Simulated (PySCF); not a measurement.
# The cost of calculations on C3BrF7

C3BrF7 (SMILES FC(F)(F)C(F)(F)C(F)(F)Br) has 11 atoms, and is taken here as neutral and with spin multiplicity 1. An NMR calculation at the PBE0/pcSseg-1 level (211 basis functions) took 20 s in PySCF, on 2 threads of an Intel Xeon 6975P-C (Granite Rapids).

Neighbour distances: C–Br 1.93 Å, C–F 1.32 to 1.33 Å, C–C 1.55 Å. NMR calculations, computed with PySCF 2.14.0 (with in-house routines). Settings: density fitting. Hardware for each run: 2 threads of an Intel Xeon 6975P-C (Granite Rapids).

| Method | Basis | Mean C shielding (ppm) | HOMO–LUMO gap (eV) | Wall time | Notes |
| --- | --- | --- | --- | --- | --- |
| PBE0 | pcSseg-1 (211 functions) | 60.9 | 8.12 | 20 s | also field gradients and fields on a grid |
| ωB97X-D | pcSseg-2 (423 functions) | 56.0 | 11.80 | 70 s |  |

No cost ratio is given, since the runs differ in settings.

Each time is the wall time of a single run on a host shared with other jobs, which makes it rough. The results hold for the settings shown, and need not be converged.
